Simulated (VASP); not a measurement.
# InH2OBr at 2 levels of theory: results, times and hardware

The system is InH2OBr in a periodic box. A run at the HSE06-D3(BJ) level (5 atoms, 1×1×1 k mesh) needed 15 min in VASP, with 1 MPI rank on an Intel Xeon 6975P-C (Granite Rapids).

Cell: 5 atoms, edges of 13.000, 13.000 and 11.000 Å, angles of 90°. Single points with forces and stress, computed with VASP 6.6.1. Settings: a 1×1×1 k mesh; no spin polarisation. Each run used 1 MPI rank on an Intel Xeon 6975P-C (Granite Rapids).
- PBE (plane waves to 520 eV with PAW (Br, H, In_d, O)): 1.8 min; gap 4.50 eV, largest force 0.700 eV/Å
- HSE06-D3(BJ) (plane waves to 900 eV with PAW (Br, H_h, In_d, O_h); PRECFOCK = Fast): 15 min; gap 5.87 eV, largest force 0.126 eV/Å

No ratio is drawn from the two times, since the runs differ in settings. The time of HSE06-D3(BJ) includes a first step with PBE, which took 3.1 min.

Each step of the HSE06-D3(BJ) run was launched with `mpirun -np 1 vasp_gam > vasp.out`.

Each time is the wall time of a single run on a shared host, where other jobs can slow it. Gaps lie between the cell's highest filled and lowest empty level on the k mesh. Results belong to these settings; their convergence is not shown here.
